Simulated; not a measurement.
# What HF and r²SCAN cost for C4H5N3Si

C4H5N3Si (SMILES N#Cn1cncc1[SiH3]) has 13 atoms, and is taken here as neutral and with spin multiplicity 1. A run at the r²SCAN-D4/def2-SVP level (141 basis functions) took 2.9 s, on 2 threads of an Intel Xeon 6975P-C (Granite Rapids). Every run below took under ten seconds.

Neighbour distances include: Si–C 1.87 Å, C–N 1.14 to 1.39 Å, C–C 1.37 Å, Si–H 1.46 Å. Single points, computed with an electronic-structure code. Each one ran with 2 threads of an Intel Xeon 6975P-C (Granite Rapids).
- r²SCAN-D4 (def2-SVP, 141 functions; no search from other starts): 2.9 s; energy −608.60036 hartree, HOMO–LUMO gap 4.78 eV
- HF (STO-3G, 49 functions): 0.45 s; energy −599.30518 hartree

No ratio is drawn from the two times, since the runs differ in settings.

The r²SCAN-D4/def2-SVP run was launched with `dft run input.yaml --threads 2 --pin off --max-ram 5220MiB --events-out events.jsonl --progress --plain --runs-dir runs`.

Each time is the wall time of a single run on a host shared with other jobs, which makes it rough. The times of the program are those of a development build of December 2026. Unless noted, its times include a search for a lower state from other starts. Results belong to these settings; their convergence is not shown here.
